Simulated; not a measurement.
# The cost of calculations on C3H11NSi2

C3H11NSi2 (SMILES [SiH3]N1CCC[SiH2]1) has 17 atoms, and is taken here as neutral and with spin multiplicity 1. A run at the CCSD(T)/def2-SVP level (147 basis functions) finished in 26 s, on 4 threads of an Arm Neoverse V1. Every run below took under a minute.

Neighbour distances include: Si–N 1.75 to 1.77 Å, Si–C 1.90 Å, C–N 1.48 Å, C–C 1.54 Å. Single points, computed with an electronic-structure code. Each one ran with 4 threads of an Arm Neoverse V1.

| Method | Basis | Energy (hartree) | Correlation energy (hartree) | Wall time | Notes |
| --- | --- | --- | --- | --- | --- |
| MP2 | def2-TZVPP (362 functions) | −753.42629 | −0.97432 | 11 s | 14 frozen orbitals |
| CCSD(T) | def2-SVP (147 functions) | −752.94891 | −0.89555 | 26 s | 14 frozen orbitals |

No cost ratio is given, since the runs differ in settings.

Another geometry was used too. Neighbour distances include: Si–N 1.73 Å, Si–C 1.90 Å, C–N 1.45 Å, C–C 1.52 to 1.53 Å. Single point, computed with an electronic-structure code. Settings: def2-SVP (147 functions); no search from other starts. r²SCAN-D4 took 2.3 s on 4 threads of an Arm Neoverse V1. Result: energy −754.23802 hartree.

The CCSD(T)/def2-SVP run was launched with `dft run input.yaml --threads 4 --pin off --max-ram 7830MiB --events-out events.jsonl --progress --plain --runs-dir runs`.

Times are wall-clock times, each measured once on a host shared with other jobs, which makes it rough. The program was a development build of December 2026, and later builds may differ in speed. Unless noted, its times include a search for a lower state from other starts. The results hold for the settings shown, and need not be converged.
